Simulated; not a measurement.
How long does CCSD(T) take for C4H8SSi?

C4H8SSi (SMILES C[SiH]1CC=CS1) has 14 atoms, and is taken here as neutral and with spin multiplicity 1. A run at the CCSD(T)/def2-SVP level (132 basis functions) took 15 s, on 4 threads of an Arm Neoverse V1. Every run below took under a minute.

Neighbour distances include: Si–S 2.18 Å, C–S 1.79 Å, Si–C 1.88 to 1.90 Å, C–C 1.34 to 1.51 Å. Single points, computed with an electronic-structure code. Hardware for each run: 4 threads of an Arm Neoverse V1.

Method   Basis                       Energy (hartree)  Correlation energy (hartree)  Wall time  Notes
MP2      def2-TZVPP (320 functions)  −843.65810        −0.95955                      9.3 s      14 frozen orbitals
CCSD(T)  def2-SVP (132 functions)    −843.15265        −0.86850                      15 s       14 frozen orbitals

No cost ratio is given, since the runs differ in settings.

Another geometry was used too. Neighbour distances include: Si–S 2.17 Å, C–S 1.76 Å, Si–C 1.89 to 1.91 Å, C–C 1.32 to 1.50 Å. Single point, computed with an electronic-structure code. Settings: def2-SVP (132 functions); no search from other starts. r²SCAN-D4 took 2.0 s on 4 threads of an Arm Neoverse V1. Result: energy −844.47018 hartree.

The CCSD(T)/def2-SVP run was launched with:
    dft run input.yaml --threads 4 --pin off --max-ram 7830MiB --events-out events.jsonl --progress --plain --runs-dir runs

Times are wall-clock times, each measured once on a shared host, where other jobs can slow it. The program was a development build of December 2026, and later builds may differ in speed. Unless noted, its times include a search for a lower state from other starts. The results hold for the settings shown, and need not be converged.
